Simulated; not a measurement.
# How long does CCSDT(Q) take for PdN?

PdN has 2 atoms, and is taken here as neutral and with spin multiplicity 4, which need not be its ground state. A run at the CCSDT(Q)/def2-TZVPP level (87 basis functions) took 67 s, on one NVIDIA H100 GPU and 2 threads of an AMD EPYC 7R13 (Zen 3). Every run below took under five minutes.

Neighbour distances: Pd–N 1.80 Å. Single points, computed with an electronic-structure code. Settings: unrestricted; core potential.

| Method | Basis | Energy (hartree) | Correlation energy (hartree) | Wall time | Hardware | Notes |
| --- | --- | --- | --- | --- | --- | --- |
| BLYP | def2-QZVPP (145 functions) | −182.54328 | – | 3.6 s | 1 × NVIDIA H100 + 2 threads, AMD EPYC 7R13 (Zen 3) |  |
| PBE | def2-QZVPP (145 functions) | −182.53102 | – | 3.2 s | 1 × NVIDIA H100 + 2 threads, AMD EPYC 7R13 (Zen 3) |  |
| B97M-V | def2-QZVPP (145 functions) | −182.53810 | – | 3.0 s | 1 × NVIDIA H100 + 2 threads, AMD EPYC 7R13 (Zen 3) |  |
| r²SCAN | def2-QZVPP (145 functions) | −182.58332 | – | 2.7 s | 1 × NVIDIA H100 + 2 threads, AMD EPYC 7R13 (Zen 3) |  |
| HF | def2-QZVPP (145 functions) | −181.42478 | – | 12 s | 1 thread, AMD EPYC 7R13 (Zen 3) |  |
| B3LYP | def2-QZVPP (145 functions) | −182.60890 | – | 3.2 s | 1 × NVIDIA H100 + 2 threads, AMD EPYC 7R13 (Zen 3) |  |
| PBE0 | def2-QZVPP (145 functions) | −182.48675 | – | 3.6 s | 1 × NVIDIA H100 + 2 threads, AMD EPYC 7R13 (Zen 3) |  |
| ωB97M-V | def2-QZVPP (145 functions) | −182.46155 | – | 4.4 s | 1 × NVIDIA H100 + 2 threads, AMD EPYC 7R13 (Zen 3) |  |
| B2PLYP | def2-QZVPP (145 functions) | −182.35654 | – | 6.0 s | 1 × NVIDIA H100 + 2 threads, AMD EPYC 7R13 (Zen 3) | 5 frozen orbitals |
| RPA@PBE | def2-TZVPP (87 functions) | −182.14171 | −0.78502 | 8.0 s | 1 thread, AMD EPYC 7R13 (Zen 3) | 5 frozen orbitals |
| CCSD(T) | def2-QZVPP (145 functions) | −181.99498 | −0.57020 | 27 s | 1 × NVIDIA H100 + 2 threads, AMD EPYC 7R13 (Zen 3) | 5 frozen orbitals |
| CCSDT(Q) | def2-TZVPP (87 functions) | −181.95409 | −0.53332 | 67 s | 1 × NVIDIA H100 + 2 threads, AMD EPYC 7R13 (Zen 3) | 5 frozen orbitals |

No ratio to PBE/def2-QZVPP is drawn for the higher levels, because of different hardware or settings or searches for a lower state. The T1 diagnostic reaches 0.056, so coupled cluster is less dependable here than usual.

The CCSDT(Q)/def2-TZVPP run was launched with `dft run in.yaml --threads 2 --pin off --events-out ev --progress --plain --max-ram 24576MiB --backend cuda --devices 0, --max-vram 18GiB`.

Times are wall-clock times, each measured once on a shared host, where other jobs can slow it. Other jobs may have used the GPU too. The times of the program are those of a development build of December 2026. Unless noted, its times include a search for a lower state from other starts. Results belong to these settings; their convergence is not shown here.
